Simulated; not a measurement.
Timings for WSCl3F: LDA, CCSD(T) and more

WSCl3F (SMILES [F][W](=[S])([Cl])([Cl])[Cl]) has 6 atoms, and is taken here as neutral and with spin multiplicity 1. A run at the CCSD(T)/def2-TZVPP level (255 basis functions) needed 7.9 min, on 4 threads of an Arm Neoverse V1. Every run below took under ten minutes.

Neighbour distances: W–Cl 2.28 Å, W–S 2.09 Å, W–F 1.86 Å. Single points, run with an electronic-structure code. Settings: core potential. Each run used 4 threads of an Arm Neoverse V1.

Method     Basis                       Energy (hartree)  Correlation energy (hartree)  HOMO–LUMO gap (eV)  Dipole (D)  Wall time  Notes
LDA        def2-TZVPP (255 functions)  −1939.56586       –                             2.57                –           4.3 s
revPBE-D4  def2-TZVPP (255 functions)  −1945.83703       –                             2.66                –           4.2 s
B97M-V     def2-TZVPP (255 functions)  −1945.60334       –                             3.05                –           16 s
r²SCAN-D4  def2-TZVPP (255 functions)  −1945.98909       –                             2.96                0.84        12 s       also forces
HSE06-D4   def2-TZVPP (255 functions)  −1945.36342       –                             3.78                –           9.5 s
PBE0-D4    def2-TZVPP (255 functions)  −1945.39775       –                             4.55                –           9.0 s
ωB97X-V    def2-TZVPP (255 functions)  −1945.73281       –                             8.82                –           17 s
B2PLYP     def2-TZVPP (255 functions)  −1945.41274       –                             –                   –           13 s       21 frozen orbitals
MP2        def2-QZVPP (418 functions)  −1943.88692       −1.68002                      –                   –           38 s       21 frozen orbitals
RPA@PBE    def2-TZVPP (255 functions)  −1944.30441       −2.26153                      –                   –           11 s       21 frozen orbitals
CCSD(T)    def2-TZVPP (255 functions)  −1943.74215       −1.59067                      –                   –           7.9 min    21 frozen orbitals

On like hardware and at like settings, B2PLYP/def2-TZVPP took about 2.9 times as long as LDA/def2-TZVPP, RPA@PBE/def2-TZVPP about 2.4 times and CCSD(T)/def2-TZVPP about 110 times. No ratio to LDA/def2-TZVPP is drawn for r²SCAN-D4/def2-TZVPP or MP2/def2-QZVPP, since the runs differ in settings.

The CCSD(T)/def2-TZVPP run was launched with:
    dft run in.yaml --threads 4 --pin off --events-out ev --progress --plain --max-ram 11315MiB

Each time is the wall time of a single run on a host shared with other jobs, which makes it rough. The times of the program are those of a development build of December 2026. Unless noted, its times include a search for a lower state from other starts. Results belong to these settings; their convergence is not shown here.
